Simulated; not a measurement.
# The cost of calculations on C2H5NTe

C2H5NTe (SMILES C=NC[TeH]) has 9 atoms, and is taken here as neutral and with spin multiplicity 1. A run at the CCSD(T)/def2-TZVPP level (213 basis functions) took 2.1 min, on 4 threads of an Arm Neoverse V1.

Neighbour distances: C–Te 2.19 Å, C–N 1.25 to 1.42 Å, Te–H 1.66 Å, C–H 1.09 to 1.10 Å. Single points, run with an electronic-structure code. Settings: core potential. Hardware for each run: 4 threads of an Arm Neoverse V1.

| Method | Basis | Energy (hartree) | Correlation energy (hartree) | HOMO–LUMO gap (eV) | Dipole (D) | Wall time | Notes |
| --- | --- | --- | --- | --- | --- | --- | --- |
| PBE-D4 | def2-TZVPP (213 functions) | −401.83673 | – | 3.45 | 0.65 | 2.1 s | also forces |
| r²SCAN-D4 | def2-TZVPP (213 functions) | −402.03268 | – | 3.90 | 0.72 | 4.5 s | also forces |
| PBE0-D4 | def2-TZVPP (213 functions) | −401.86141 | – | 5.56 | – | 2.9 s |  |
| ωB97M-V | def2-TZVPP (213 functions) | −401.91349 | – | 9.52 | 0.64 | 11 s | also forces |
| ωB97X-V | def2-TZVPP (213 functions) | −401.94716 | – | 9.82 | – | 7.5 s |  |
| B2PLYP | def2-TZVPP (213 functions) | −401.71331 | – | – | – | 6.5 s | 7 frozen orbitals |
| MP2 | def2-QZVPP (403 functions) | −401.31187 | −1.20228 | – | – | 26 s | 7 frozen orbitals |
| CCSD(T) | def2-TZVPP (213 functions) | −401.14713 | −1.04555 | – | – | 2.1 min | 7 frozen orbitals |

On like hardware and at like settings, r²SCAN-D4/def2-TZVPP took about 2.1 times as long as PBE-D4/def2-TZVPP, and ωB97M-V/def2-TZVPP about 5.0 times. No ratio to PBE-D4/def2-TZVPP is drawn for the other higher levels, since the runs differ in settings.

The CCSD(T)/def2-TZVPP run was launched with `dft run in.yaml --threads 4 --pin off --events-out ev --progress --plain --max-ram 10444MiB`.

Times are wall-clock times, each measured once on a shared host, where other jobs can slow it. The program was a development build of December 2026, and later builds may differ in speed. Unless noted, its times include a search for a lower state from other starts. Results belong to these settings; their convergence is not shown here.
